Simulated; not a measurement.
# How long does CCSD(T) take for SnSiH4F?

SnSiH4F (SMILES F[SiH2][SnH2-]) has 7 atoms, and is taken here with a charge of −1 and with spin multiplicity 1. A run at the CCSD(T)/def2-SVPD level (111 basis functions) took 6.0 s, on 2 threads of an Intel Xeon 6975P-C (Granite Rapids). Every run below took under ten seconds.

Neighbour distances: Sn–Si 2.68 Å, Si–F 1.72 Å, Sn–H 1.82 Å, Si–H 1.53 Å. Single points, run with an electronic-structure code. Settings: core potential. Each one ran with 2 threads of an Intel Xeon 6975P-C (Granite Rapids).

| Method | Basis | Energy (hartree) | Correlation energy (hartree) | HOMO–LUMO gap (eV) | Wall time | Notes |
| --- | --- | --- | --- | --- | --- | --- |
| PBE0 | def2-TZVPD (175 functions) | −605.97441 | – | 4.78 | 2.6 s | also forces |
| MP2 | def2-TZVPPD (212 functions) | −604.90529 | −0.72940 | – | 3.0 s | 10 frozen orbitals |
| CCSD(T) | def2-SVPD (111 functions) | −604.43642 | −0.49199 | – | 6.0 s | 10 frozen orbitals |

No ratio to PBE0/def2-TZVPD is drawn for MP2/def2-TZVPPD or CCSD(T)/def2-SVPD, since the runs differ in settings.

Another geometry was used too. Neighbour distances: Sn–Si 2.55 Å, Si–F 1.64 Å, Sn–H 1.82 Å, Si–H 1.48 Å. Single point, run with an electronic-structure code. Settings: def2-SVPD (111 functions); no search from other starts; core potential. r²SCAN-D4 took 1.0 s on 2 threads of an Intel Xeon 6975P-C (Granite Rapids). Result: energy −605.97071 hartree, HOMO–LUMO gap 4.17 eV.

The CCSD(T)/def2-SVPD run was launched with `dft run input.yaml --threads 2 --pin off --max-ram 4350MiB --events-out events.jsonl --progress --plain --runs-dir runs`.

Times are wall-clock times, each measured once on a shared host, where other jobs can slow it. The program was a development build of December 2026, and later builds may differ in speed. Unless noted, its times include a search for a lower state from other starts. The results hold for the settings shown, and need not be converged.
